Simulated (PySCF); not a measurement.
# C2N2Nd: results and run times by method

C2N2Nd has 5 atoms, and is taken here with a charge of +2 and with spin multiplicity 1. A run at the TPSSh level (86 basis functions) took 5.0 s in PySCF, on 2 threads of an Arm Neoverse V2, building on an earlier run.

Neighbour distances: Nd–N 3.35 Å, Nd–C 2.17 Å, C–N 1.18 Å. Single points with forces, run with PySCF 2.14.0. Settings: Nd lcecp-2-SVP with ECP48, C def2-SVP, N def2-SVP (86 functions); density fitting; 2 f electrons in the core, outside the multiplicity; started from an earlier run. Each run used 2 threads of an Arm Neoverse V2.
- r²SCAN: 5.4 s; energy −224.56792 hartree, HOMO–LUMO gap 2.79 eV
- TPSSh: 5.0 s; energy −224.66984 hartree, HOMO–LUMO gap 3.43 eV

No cost ratio is given, because of a start from an earlier run.

The TPSSh run was launched with `OMP_NUM_THREADS=2 python run.py`.

Times are wall-clock times, each measured once on a host shared with other jobs, which makes it rough. The results hold for the settings shown, and need not be converged.
